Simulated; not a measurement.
# RuF at 11 levels of theory: results, times and hardware

RuF has 2 atoms, and is taken here with a charge of +1 and with spin multiplicity 1. A run at the CCSD(T)/def2-QZVPP level (145 basis functions) needed 19 s, on one NVIDIA H100 GPU and 2 threads of an AMD EPYC 7R13 (Zen 3). Every run below took under five minutes.

Neighbour distances: Ru–F 1.74 Å. Single points, run with an electronic-structure code. Settings: core potential.

| Method | Basis | Energy (hartree) | Correlation energy (hartree) | Wall time | Hardware | Notes |
| --- | --- | --- | --- | --- | --- | --- |
| PBE | def2-SVP (45 functions) | −194.16377 | – | 26 s | 1 thread, Arm Neoverse V1 | unrestricted |
| B97M-V | def2-SVP (45 functions) | −194.19071 | – | 2.6 min | 1 thread, Arm Neoverse V1 | unrestricted |
| r²SCAN | def2-SVP (45 functions) | −194.22909 | – | 78 s | 1 thread, Arm Neoverse V1 | unrestricted |
| HF | def2-SVP (45 functions) | −193.12990 | – | 4.1 s | 1 thread, Arm Neoverse V1 | unrestricted |
| B3LYP | def2-SVP (45 functions) | −194.26441 | – | 37 s | 1 thread, Arm Neoverse V1 | unrestricted |
| PBE0 | def2-SVP (45 functions) | −194.12515 | – | 32 s | 1 thread, Arm Neoverse V1 | unrestricted |
| ωB97M-V | def2-SVP (45 functions) | −194.11795 | – | 1.9 min | 1 thread, Arm Neoverse V1 | unrestricted |
| B2PLYP | def2-SVP (45 functions) | −193.95672 | – | 41 s | 1 thread, Arm Neoverse V1 | 5 frozen orbitals; unrestricted |
| RPA@PBE | def2-SVP (45 functions) | −193.59282 | −0.53272 | 40 s | 1 thread, Arm Neoverse V1 | 5 frozen orbitals; unrestricted |
| CCSD(T) | def2-SVP (45 functions) | −193.57354 | −0.50608 | 11 s | 1 thread, Arm Neoverse V1 | no frozen orbitals |
| CCSD(T) | def2-QZVPP (145 functions) | −193.75952 | −0.52355 | 19 s | 1 × NVIDIA H100 + 2 threads, AMD EPYC 7R13 (Zen 3) | 5 frozen orbitals |
| CCSDT(Q) | def2-SVP (45 functions) | −193.43441 | −0.36693 | 35 s | 1 thread, Arm Neoverse V1 | 5 frozen orbitals |

On like hardware and at like settings, CCSDT(Q)/def2-SVP took about 3.3 times as long as CCSD(T)/def2-SVP. ⟨S²⟩ of the unrestricted determinant reaches 1.88, against 0.00 for a pure spin state. The T1 diagnostic reaches 0.058, so coupled cluster is less dependable here than usual.

The CCSD(T)/def2-QZVPP run was launched with `dft run in.yaml --threads 2 --pin off --events-out ev --progress --plain --max-ram 23808MiB --backend cuda --devices 0, --max-vram 18GiB`.

Times are wall-clock times, each measured once on a shared host, where other jobs can slow it. Other jobs may have used the GPU too. The program was a development build of December 2026, and later builds may differ in speed. Unless noted, its times include a search for a lower state from other starts. Results belong to these settings; their convergence is not shown here.
